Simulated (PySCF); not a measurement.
# The cost of calculations on C5H6O2

C5H6O2 (SMILES C=CC1=C(O)CO1) has 13 atoms, and is taken here as neutral and with spin multiplicity 1. An NMR calculation at the PBE0/pcSseg-1 level (149 basis functions) finished in 23 s in PySCF, on 1 thread of an Arm Neoverse N1.

Neighbour distances: C–O 1.34 to 1.45 Å, C–C 1.34 to 1.49 Å, O–H 0.96 Å, C–H 1.09 to 1.10 Å. NMR calculation, run with PySCF 2.14.0 (with in-house routines). Settings: pcSseg-1 (149 functions); density fitting. PBE0 took 23 s on 1 thread of an Arm Neoverse N1. Result: mean C shielding 64.2 ppm, mean H shielding 26.29 ppm, HOMO–LUMO gap 4.98 eV.

The geometry is the same as above. Single point, computed with PySCF 2.14.0 (with in-house routines). Settings: def2-TZVP (253 functions); density fitting. M06-2X took 53 s on 1 thread of an Arm Neoverse N1. Result: energy −344.48441 hartree, HOMO–LUMO gap 6.94 eV, dipole 1.84 D.

Each time is the wall time of a single run on a host shared with other jobs, which makes it rough. The results hold for the settings shown, and need not be converged.
